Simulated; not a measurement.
# Timings for BeAl47HO72: PBE, HSE06 and more

The system is a supercell of composition BeAl47HO72. A run at the HSE06 level (121 atoms, 1×1×1 shifted k mesh) needed 11 min, on 7 threads of an Arm Neoverse V2.

Cell: 121 atoms, edges of 9.548, 9.548 and 13.014 Å, angles of 90°, 90° and 120°, 8.49 Å³ per atom. Single points with forces, populations and analysis of states, computed with an electronic-structure code. Settings: no spin polarisation.

| Method | Basis | k mesh | Gap (eV) | Largest force (eV/Å) | Wall time | Hardware | Notes |
| --- | --- | --- | --- | --- | --- | --- | --- |
| PBE | PAW, 420 eV | 1×1×1 shifted | 6.88 | 0.286 | 3.2 s | 1 × NVIDIA H100 + 4 threads, AMD EPYC 7R13 (Zen 3) | symmetry off |
| r²SCAN | PAW, 500 eV | 1×1×1 shifted | 7.76 | 0.740 | 5.7 s | 1 × NVIDIA H100 + 4 threads, AMD EPYC 7R13 (Zen 3) | symmetry off |
| HSE06 | PAW, 420 eV | 1×1×1 shifted | 8.81 | 0.881 | 11 min | 7 threads, Arm Neoverse V2 | symmetry off |
| HSE06 | PAW, 420 eV | 1×1×1 | 7.78 | 0.911 | 28 s | 1 × NVIDIA H100 + 4 threads, AMD EPYC 7R13 (Zen 3) |  |

No ratio to PBE is drawn for r²SCAN, HSE06 (CPU) or HSE06 (GPU), since the runs differ in hardware or settings. The gap is 1.93 eV wider with HSE06 (CPU) than with PBE.

The HSE06 (CPU) run was launched with `dft run in.yaml --threads 7 --pin off --max-ram 26600MiB --runs-dir r --events-out ev --progress --plain`.

Each time is the wall time of a single run on a shared host, where other jobs can slow it. Other jobs may have used the GPU too. The program was a development build of December 2026, and later builds may differ in speed. Gaps lie between the cell's highest filled and lowest empty level on the k mesh. The 1×1×1 mesh is coarse, and a denser one would cost more. Results belong to these settings; their convergence is not shown here.
